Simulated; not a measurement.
# How long does PBE0 take for As4Te5?

As4Te5 has 9 atoms, and is taken here as neutral and with spin multiplicity 3, which need not be its ground state. A run at the PBE0-D4/def2-SVP level (258 basis functions) needed 2.4 min, on 4 threads of an Arm Neoverse V2. Every run below took under five minutes.

Neighbour distances: As–Te 2.62 to 2.66 Å, As–As 2.45 Å. Single points, run with an electronic-structure code. Settings: def2-SVP (258 functions); unrestricted; no search from other starts; core potential. Each run used 4 threads of an Arm Neoverse V2.
- PBE-D4 (started from an earlier run): 45 s; energy −10281.41223 hartree
- r²SCAN-D4 (started from an earlier run): 2.8 min; energy −10283.23463 hartree
- PBE0-D4: 2.4 min; energy −10281.71005 hartree

No ratio to PBE-D4 is drawn for r²SCAN-D4 or PBE0-D4, because of different settings or a start from an earlier run.

The PBE0-D4 run was launched with `dft run in.yaml --threads 4 --pin off --events-out ev --progress --plain --max-ram 6963MiB`.

Times are wall-clock times, each measured once on a host shared with other jobs, which makes it rough. The times of the program are those of a development build of December 2026. The results hold for the settings shown, and need not be converged.
